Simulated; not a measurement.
# CH4F2SSn at 2 levels of theory: results, times and hardware

CH4F2SSn has 9 atoms, and is taken here with a charge of −1 and with spin multiplicity 2. A run at the CCSD(T)/def2-TZVPP level (241 basis functions) finished in 2.8 min, on one NVIDIA H100 GPU and 2 threads of an AMD EPYC 7R13 (Zen 3). Every run below took under five minutes.

Neighbour distances: Sn–S 2.94 Å, Sn–F 2.39 Å, Sn–H 2.11 Å. No bond of normal length joins its 5 pieces, which come within 1.36 Å. The geometry need not be a minimum. Single point, run with an electronic-structure code. Settings: def2-TZVPP (241 functions); unrestricted; core potential. CCSD(T) (no frozen orbitals) took 2.8 min on one NVIDIA H100 GPU and 2 threads of an AMD EPYC 7R13 (Zen 3). Result: energy −851.50018 hartree, correlation energy −1.56713 hartree.

⟨S²⟩ of the unrestricted determinant reaches 0.99, against 0.75 for a pure spin state.

Another geometry was used too. Neighbour distances include: Sn–S 2.35 Å, Sn–F 1.91 Å, C–S 1.82 Å, Sn–H 1.69 Å. Single point with forces, run with an electronic-structure code. Settings: x2c-TZVPPall (251 functions); unrestricted. HF took 89 s on 2 threads of an AMD EPYC 7R13 (Zen 3). Result: energy −6811.91921 hartree.

The CCSD(T)/def2-TZVPP run was launched with `dft run in.yaml --threads 2 --pin off --events-out ev --progress --plain --max-ram 32768MiB --backend cuda --devices 0, --max-vram 18GiB`.

Times are wall-clock times, each measured once on a shared host, where other jobs can slow it. Other jobs may have used the GPU too. The times of the program are those of a development build of December 2026. Unless noted, its times include a search for a lower state from other starts. The results hold for the settings shown, and need not be converged.
